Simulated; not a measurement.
# Timings for C2MgN: HF and r²SCAN

C2MgN (SMILES [C+]1=[C]2[N][Mg-]12) has 4 atoms, and is taken here as neutral and with spin multiplicity 2. A run at the r²SCAN-D4/def2-SVP level (60 basis functions) took 8.5 s, on 1 thread of an AMD EPYC (Zen 3). Every run below took under ten seconds.

Neighbour distances: Mg–N 2.04 Å, Mg–C 2.18 to 2.47 Å, C–N 1.22 Å, C–C 1.31 Å. Single points, computed with an electronic-structure code. Settings: unrestricted. Each run used 1 thread of an AMD EPYC (Zen 3).
- r²SCAN-D4 (def2-SVP, 60 functions; no search from other starts): 8.5 s; energy −330.55615 hartree
- HF (STO-3G, 24 functions): 3.6 s; energy −325.45790 hartree

No ratio is drawn from the two times, since the runs differ in settings. ⟨S²⟩ of the unrestricted determinant reaches 2.28, against 0.75 for a pure spin state. A busy host probably lengthened the run of HF/STO-3G.

The r²SCAN-D4/def2-SVP run was launched with `dft run input.yaml --threads 1 --pin off --max-ram 2610MiB --events-out events.jsonl --progress --plain --runs-dir runs`.

Each time is the wall time of a single run on a shared host, where other jobs can slow it. The times of the program are those of a development build of December 2026. Unless noted, its times include a search for a lower state from other starts. Results belong to these settings; their convergence is not shown here.
